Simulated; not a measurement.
# What PBE and B2PLYP cost for Nb2P2

Nb2P2 has 4 atoms, and is taken here with a charge of +1 and with spin multiplicity 2. A run at the B2PLYP/def2-mTZVP level (110 basis functions) finished in 16 s, on 4 threads of an Arm Neoverse V1.

Neighbour distances: Nb–Nb 2.29 Å, Nb–P 2.34 Å. Single points, computed with an electronic-structure code. Settings: unrestricted; no search from other starts; core potential. Hardware for each run: 4 threads of an Arm Neoverse V1.
- PBE-D4 (def2-TZVP, 154 functions; started from an earlier run): 3.6 s; energy −796.20764 hartree
- r²SCAN-D4 (def2-TZVP, 154 functions; started from an earlier run): 9.0 s; energy −796.45561 hartree
- PBE0-D4 (def2-TZVP, 154 functions; started from an earlier run): 6.0 s; energy −796.16088 hartree
- B2PLYP (def2-mTZVP, 110 functions; 10 frozen orbitals; also forces): 16 s; energy −795.90233 hartree

No ratio to PBE-D4/def2-TZVP is drawn for r²SCAN-D4/def2-TZVP, PBE0-D4/def2-TZVP or B2PLYP/def2-mTZVP, because of different settings or a start from an earlier run.

The B2PLYP/def2-mTZVP run was launched with `dft run in.yaml --threads 4 --pin off --events-out ev --progress --plain --max-ram 3916MiB`.

Each time is the wall time of a single run on a shared host, where other jobs can slow it. The program was a development build of December 2026, and later builds may differ in speed. The results hold for the settings shown, and need not be converged.
